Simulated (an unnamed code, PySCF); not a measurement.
# Timings for C3H6FNSi: PBE, CCSD(T) and more

C3H6FNSi (SMILES C=NC=C[SiH2]F) has 12 atoms, and is taken here as neutral and with spin multiplicity 1.

Neighbour distances include: Si–F 1.63 Å, Si–C 1.87 Å, C–N 1.27 to 1.39 Å, C–C 1.34 Å. NMR calculations, run with PySCF 2.14.0 (with in-house routines). Settings: pcSseg-1 (139 functions); density fitting. Hardware for each run: 1 thread of an Arm Neoverse V1.

| Method | Mean C shielding (ppm) | Mean H shielding (ppm) | HOMO–LUMO gap (eV) | Wall time |
| --- | --- | --- | --- | --- |
| BLYP | 22.3 | 24.96 | 3.84 | 17 s |
| PBE | 26.9 | 24.67 | 3.79 | 17 s |
| B3LYP | 24.6 | 25.01 | 5.41 | 12 s |
| PBE0 | 29.7 | 24.79 | 5.82 | 11 s |
| mPW1PW91 | 29.0 | 24.87 | 5.83 | 12 s |

At the same numerical settings on the same kind of machine, PBE0 took about 0.67 times as long as PBE. A ratio under one can come from fewer iterations or a quieter host.

Another geometry was used too. Neighbour distances include: Si–F 1.64 Å, Si–C 1.87 Å, C–N 1.28 to 1.39 Å, C–C 1.35 Å. Single points, run with the unnamed code. Hardware for each run: 2 threads of an Arm Neoverse V2.

| Method | Basis | Energy (hartree) | Correlation energy (hartree) | Notes |
| --- | --- | --- | --- | --- |
| MP2 | def2-TZVPP (281 functions) | −561.11180 | −1.04819 | 10 frozen orbitals |
| CCSD(T) | def2-SVP (118 functions) | −560.55177 | −0.91709 | 10 frozen orbitals |

Another geometry was used too. Neighbour distances include: Si–F 1.62 Å, Si–C 1.88 Å, C–N 1.26 to 1.38 Å, C–C 1.33 Å. Single point, computed with the unnamed code. Settings: def2-SVP (118 functions); no search from other starts. r²SCAN-D4 result: energy −561.55498 hartree.

The CCSD(T)/def2-SVP run was launched with `dft run input.yaml --threads 2 --pin off --max-ram 4350MiB --events-out events.jsonl --progress --plain --runs-dir runs`.

Each time is the wall time of a single run on a shared host, where other jobs can slow it. The results hold for the settings shown, and need not be converged.
